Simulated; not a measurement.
# AlSiPH6: results and run times by method

AlSiPH6 (SMILES [AlH2][PH2+][SiH2]) has 9 atoms, and is taken here with a charge of +1 and with spin multiplicity 2. A run at the r²SCAN-D4/def2-SVP level (84 basis functions) needed 2.8 s, on 2 threads of an Intel Xeon Platinum 8259CL (Cascade Lake). Every run below took under ten seconds.

Neighbour distances include: Si–P 2.31 Å, Al–P 2.41 Å, P–H 1.40 Å, Si–H 1.46 Å. Single points, computed with an electronic-structure code. Settings: unrestricted. Each one ran with 2 threads of an Intel Xeon Platinum 8259CL (Cascade Lake).
- r²SCAN-D4 (def2-SVP, 84 functions; no search from other starts): 2.8 s; energy −876.19251 hartree
- HF (STO-3G, 33 functions): 0.34 s; energy −864.84779 hartree

No ratio is drawn from the two times, since the runs differ in settings.

The r²SCAN-D4/def2-SVP run was launched with `dft run input.yaml --threads 2 --pin off --max-ram 4350MiB --events-out events.jsonl --progress --plain --runs-dir runs`.

Each time is the wall time of a single run on a shared host, where other jobs can slow it. The times of the program are those of a development build of December 2026. Unless noted, its times include a search for a lower state from other starts. Results belong to these settings; their convergence is not shown here.
